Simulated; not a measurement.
# What PBE and HSE06 cost for SbOCl

The system is a crystal of composition SbOCl. A run at the HSE06 level (6 atoms, 4×4×2 k mesh) needed 20 s, on 4 threads of an Arm Neoverse V1.

Cell: 6 atoms, space group P4/nmm, edges of 3.763, 3.763 and 7.491 Å, angles of 90°, 17.68 Å³ per atom. Single points with forces and stress, computed with an electronic-structure code. Settings: no spin polarisation.
- PBE (plane waves to 420 eV with PAW; 8×8×4 mesh; also bands on a path): 6.0 s on 2 threads of an Arm Neoverse V1; gap 1.84 eV, pressure 4.2 GPa, largest force 0.399 eV/Å
- r²SCAN (plane waves to 500 eV with PAW; 6×6×2 mesh): 3.8 s on 4 threads of an Arm Neoverse V1; gap 2.24 eV, pressure 1.2 GPa, largest force 0.010 eV/Å
- HSE06 (plane waves to 420 eV with PAW; 4×4×2 mesh): 20 s on 4 threads of an Arm Neoverse V1; gap 2.79 eV, pressure 0.2 GPa, largest force 0.176 eV/Å

No ratio to PBE is drawn for r²SCAN or HSE06, since the runs differ in hardware and settings.

The HSE06 run was launched with `dft run input.yaml --threads 4 --pin off --max-ram 4608MiB --backend cpu --events-out ev --progress --plain --runs-dir out`.

Times are wall-clock times, each measured once on a host shared with other jobs, which makes it rough. The program was a development build of December 2026, and later builds may differ in speed. Gaps are read on the k mesh, which can miss the band edges. The results hold for the settings shown, and need not be converged.
